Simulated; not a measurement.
# GaBH3Cl: results and run times by method

GaBH3Cl (SMILES Cl[BH][GaH2]) has 6 atoms, and is taken here as neutral and with spin multiplicity 1. A run at the CCSD(T)/def2-TZVPP level (163 basis functions) finished in 30 s, on 2 threads of an Arm Neoverse V1. Every run below took under a minute.

Neighbour distances: Ga–B 2.08 Å, B–Cl 1.75 Å, Ga–H 1.57 Å, B–H 1.20 Å. Single points, computed with an electronic-structure code. Hardware for each run: 2 threads of an Arm Neoverse V1.

| Method | Basis | Energy (hartree) | Correlation energy (hartree) | HOMO–LUMO gap (eV) | Dipole (D) | Wall time | Notes |
| --- | --- | --- | --- | --- | --- | --- | --- |
| LDA | def2-TZVPP (163 functions) | −2406.88922 | – | 3.07 | – | 1.1 s |  |
| revPBE-D4 | def2-TZVPP (163 functions) | −2411.50012 | – | 3.27 | – | 1.8 s |  |
| B97M-V | def2-TZVPP (163 functions) | −2411.24643 | – | 3.79 | – | 8.0 s |  |
| r²SCAN-D4 | def2-TZVPP (163 functions) | −2411.65971 | – | 3.75 | 0.52 | 4.6 s | also forces |
| BHLYP-D4 | def2-TZVPP (163 functions) | −2411.68741 | – | 7.39 | – | 2.7 s |  |
| HSE06-D4 | def2-TZVPP (163 functions) | −2411.26841 | – | 4.55 | – | 2.8 s |  |
| PBE0-D4 | def2-TZVPP (163 functions) | −2411.27921 | – | 5.34 | – | 2.4 s |  |
| PBE-QIDH | def2-TZVPP (163 functions) | −2410.84986 | – | – | – | 4.3 s | 15 frozen orbitals |
| MP2 | def2-QZVPP (306 functions) | −2410.04290 | −0.79161 | – | – | 13 s | 15 frozen orbitals |
| RPA@PBE | def2-TZVPP (163 functions) | −2410.02066 | −0.87677 | – | – | 3.3 s | 15 frozen orbitals |
| CCSD(T) | def2-TZVPP (163 functions) | −2409.77088 | −0.57399 | – | – | 30 s | 15 frozen orbitals |

With matching settings and hardware, PBE-QIDH/def2-TZVPP took about 3.9 times as long as LDA/def2-TZVPP, RPA@PBE/def2-TZVPP about 3.0 times and CCSD(T)/def2-TZVPP about 27 times. No ratio to LDA/def2-TZVPP is drawn for r²SCAN-D4/def2-TZVPP or MP2/def2-QZVPP, since the runs differ in settings.

The CCSD(T)/def2-TZVPP run was launched with `dft run in.yaml --threads 2 --pin off --events-out ev --progress --plain --max-ram 4352MiB`.

Each time is the wall time of a single run on a shared host, where other jobs can slow it. The times of the program are those of a development build of December 2026. Unless noted, its times include a search for a lower state from other starts. The results hold for the settings shown, and need not be converged.
